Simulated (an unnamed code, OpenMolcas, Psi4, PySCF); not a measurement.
What PBE and CCSD(T) cost for Si5H12

Si5H12 has 17 atoms, and is taken here as neutral and with spin multiplicity 1. A run at the CCSD(T)/def2-TZVPP level (378 basis functions) needed 6.5 s in the unnamed code, on one NVIDIA H100 GPU and 4 threads of an AMD EPYC 7R13 (Zen 3).

Neighbour distances: Si–Si 2.34 Å, Si–H 1.49 Å. The geometry need not be a minimum. Single points, computed with the unnamed code. Hardware for each run: one NVIDIA H100 GPU and 4 threads of an AMD EPYC 7R13 (Zen 3).

Method     Basis                       Energy (hartree)  Correlation energy (hartree)  HOMO–LUMO gap (eV)  Wall time  Notes
BLYP-D4    def2-TZVPP (378 functions)  −1454.70450       –                             –                   1.8 s
PBE-D4     def2-TZVPP (378 functions)  −1453.95856       –                             –                   1.9 s
B97M-V     def2-TZVPP (378 functions)  −1454.35328       –                             –                   2.5 s
r²SCAN-D4  def2-TZVPP (378 functions)  −1454.58279       –                             –                   1.8 s
B3LYP-D4   def2-TZVPP (378 functions)  −1454.86197       –                             –                   1.8 s
PBE0-D4    def2-TZVPP (378 functions)  −1454.11395       –                             7.65                1.9 s
ωB97M-V    def2-TZVPP (378 functions)  −1454.56441       –                             –                   3.0 s
PBE-QIDH   def2-TZVPP (378 functions)  −1453.66957       –                             –                   2.8 s      25 frozen orbitals
MP2        def2-QZVPP (710 functions)  −1452.42650       −0.68902                      –                   3.9 s      25 frozen orbitals
RPA@PBE    def2-TZVPP (378 functions)  −1452.91142       −1.30425                      –                   3.4 s      25 frozen orbitals
CCSD(T)    def2-TZVPP (378 functions)  −1452.46937       −0.77618                      –                   6.5 s      25 frozen orbitals

No ratio to PBE-D4/def2-TZVPP is drawn for the higher levels, because of different settings or a GPU on a shared host.

Neighbour distances: Si–Si 2.34 Å, Si–H 1.49 Å. Single points, computed with Psi4 1.11.

Method   Basis                     Energy (hartree)  Correlation energy (hartree)  HOMO–LUMO gap (eV)  Hardware                                             Notes
PBE      6-31G* (114 functions)    −1453.78904       –                             6.14                1 thread, Intel Xeon 6975P-C (Granite Rapids)        also forces
HF       6-31G* (114 functions)    −1451.54612       –                             13.47               1 thread, Intel Xeon Platinum 8259CL (Cascade Lake)
ωB97X-D  def2-SVP (150 functions)  −1454.20508       –                             11.39               1 thread, Intel Xeon Platinum 8259CL (Cascade Lake)  density fitting
MP2      6-31G* (114 functions)    −1451.94843       −0.40231                      –                   1 thread, Intel Xeon Platinum 8259CL (Cascade Lake)  25 frozen orbitals
CCSD     6-31G* (114 functions)    −1452.04181       −0.49569                      –                   1 thread, AMD EPYC 7571                              25 frozen orbitals

No ratio to PBE/6-31G* is drawn for ωB97X-D/def2-SVP, MP2/6-31G* or CCSD/6-31G*, since the runs differ in hardware and settings. MP2/6-31G* gives 81 % of the correlation energy of CCSD/6-31G*.

The geometry is the same as just above. Single points, computed with OpenMolcas 26.06. Settings: 6-31G* (114 functions). Each run used 1 thread of an Intel Xeon 6975P-C (Granite Rapids).

Method   Energy (hartree)  Correlation energy (hartree)  HOMO–LUMO gap (eV)  Notes
PBE      −1453.78904       –                             6.14                also forces
r²SCAN   −1454.43323       –                             6.63                also forces
HF       −1451.54612       –                             13.47               also forces
PBE0     −1453.95567       –                             8.00                also forces
B2PLYP   −1453.86832       –                             –                   25 frozen orbitals
MP2      −1451.94843       −0.40231                      –                   25 frozen orbitals
CCSD(T)  −1452.05731       −0.51119                      –                   25 frozen orbitals; Cholesky decomposition

Neighbour distances: Si–Si 2.34 Å, Si–H 1.49 Å. NMR calculations, computed with PySCF 2.14.0 (with in-house routines). Settings: pcSseg-2 (383 functions); density fitting. Each one ran with 2 threads of an Intel Xeon at 2.5 GHz.

Method   Mean H shielding (ppm)  HOMO–LUMO gap (eV)
KT3      27.78                   5.92
ωB97X-D  27.74                   11.08

The CCSD(T)/def2-TZVPP run was launched with:
    dft run in.yaml --threads 4 --pin off --events-out ev --progress --plain --max-ram 41984MiB --backend cuda --devices 0, --max-vram 37GiB

Each time is the wall time of a single run on a shared host, where other jobs can slow it. Other jobs may have used the GPU too. The times of the unnamed code are those of a development build of December 2026. Unless noted, its times include a search for a lower state from other starts. Results belong to these settings; their convergence is not shown here.
